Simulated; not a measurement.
Timings for C2H5NSi: PBE, CCSD(T) and more

C2H5NSi has 9 atoms, and is taken here as neutral and with spin multiplicity 1. A run at the CCSD(T)/def2-TZVPP level (205 basis functions) took 63 s, on 2 threads of an Intel Xeon Platinum 8175M (Skylake).

Neighbour distances: Si–C 1.85 Å, C–N 1.20 to 1.28 Å, Si–H 1.48 to 1.49 Å, C–H 1.09 Å. Single points, computed with an electronic-structure code. Settings: def2-TZVPP (205 functions). Each one ran with 2 threads of an Intel Xeon Platinum 8175M (Skylake).

Method     Energy (hartree)  Correlation energy (hartree)  HOMO–LUMO gap (eV)  Wall time  Notes
PBE-D4     −423.11831        –                             –                   2.9 s
r²SCAN-D4  −423.32568        –                             –                   5.5 s
B3LYP-D4   −423.46806        –                             –                   4.1 s
PBE0-D4    −423.14595        –                             5.38                3.5 s
ωB97M-V    −423.34066        –                             –                   9.0 s
CCSD(T)    −422.69563        −0.71333                      –                   63 s       8 frozen orbitals

With matching settings and hardware, r²SCAN-D4 took about 1.9 times as long as PBE-D4, ωB97M-V about 3.2 times and CCSD(T) about 22 times.

The CCSD(T) run was launched with:
    dft run in.yaml --threads 2 --pin off --events-out ev --progress --plain --max-ram 4352MiB

Each time is the wall time of a single run on a shared host, where other jobs can slow it. The program was a development build of December 2026, and later builds may differ in speed. Unless noted, its times include a search for a lower state from other starts. Results belong to these settings; their convergence is not shown here.
